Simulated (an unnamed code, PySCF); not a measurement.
# Timings for CH9NSi2: CCSD(T) and more

CH9NSi2 (SMILES N[SiH2]C[SiH3]) has 13 atoms, and is taken here as neutral and with spin multiplicity 1. A run at the CCSD(T)/def2-TZVPP level (272 basis functions) needed 1.8 min in the unnamed code, on 4 threads of an AMD EPYC 7B13 (Zen 3).

Neighbour distances include: Si–N 1.72 Å, Si–C 1.87 Å, Si–H 1.49 to 1.50 Å, N–H 1.01 Å. Single points, computed with the unnamed code. Hardware for each run: 4 threads of an AMD EPYC 7B13 (Zen 3).

| Method | Basis | Energy (hartree) | Correlation energy (hartree) | HOMO–LUMO gap (eV) | Dipole (D) | Wall time | Notes |
| --- | --- | --- | --- | --- | --- | --- | --- |
| LDA | def2-TZVPP (272 functions) | −674.13982 | – | 5.50 | – | 1.4 s |  |
| BLYP-D4 | def2-TZVPP (272 functions) | −677.30577 | – | 5.54 | – | 2.1 s |  |
| B97M-V | def2-TZVPP (272 functions) | −677.19441 | – | 6.18 | – | 6.5 s |  |
| r²SCAN-D4 | def2-TZVPP (272 functions) | −677.23941 | – | 6.36 | 1.90 | 4.1 s | also forces |
| CAM-B3LYP-D4 | def2-TZVPP (272 functions) | −677.32108 | – | 10.10 | – | 3.9 s |  |
| HSE06-D4 | def2-TZVPP (272 functions) | −676.97329 | – | 7.04 | – | 3.3 s |  |
| PBE0-D4 | def2-TZVPP (272 functions) | −676.99330 | – | 7.81 | – | 2.8 s |  |
| PBE-QIDH | def2-TZVPP (272 functions) | −676.80670 | – | – | – | 6.0 s | 12 frozen orbitals |
| MP2 | def2-QZVPP (524 functions) | −676.24351 | −0.69649 | – | – | 21 s | 12 frozen orbitals |
| RPA@PBE | def2-TZVPP (272 functions) | −676.63339 | −1.16235 | – | – | 4.4 s | 12 frozen orbitals |
| CCSD(T) | def2-TZVPP (272 functions) | −676.25865 | −0.73492 | – | – | 1.8 min | 12 frozen orbitals |

With matching settings and hardware, PBE-QIDH/def2-TZVPP took about 4.4 times as long as LDA/def2-TZVPP, RPA@PBE/def2-TZVPP about 3.2 times and CCSD(T)/def2-TZVPP about 79 times. No ratio to LDA/def2-TZVPP is drawn for r²SCAN-D4/def2-TZVPP or MP2/def2-QZVPP, since the runs differ in settings.

Another geometry was used too. Neighbour distances include: Si–N 1.74 Å, Si–C 1.88 Å, Si–H 1.49 to 1.50 Å, N–H 1.01 Å. NMR calculations, computed with PySCF 2.14.0 (with in-house routines). Settings: pcSseg-2 (284 functions); density fitting. Hardware for each run: 1 thread of an Arm Neoverse V1.

| Method | Mean C shielding (ppm) | Mean H shielding (ppm) | HOMO–LUMO gap (eV) |
| --- | --- | --- | --- |
| PBE | 188.2 | 28.59 | 5.46 |
| B3LYP | 187.8 | 28.93 | 7.11 |

The CCSD(T)/def2-TZVPP run was launched with `dft run in.yaml --threads 4 --pin off --events-out ev --progress --plain --max-ram 10444MiB`.

Times are wall-clock times, each measured once on a host shared with other jobs, which makes it rough. The unnamed code was a development build of December 2026, and later builds may differ in speed. Unless noted, its times include a search for a lower state from other starts. Results belong to these settings; their convergence is not shown here.
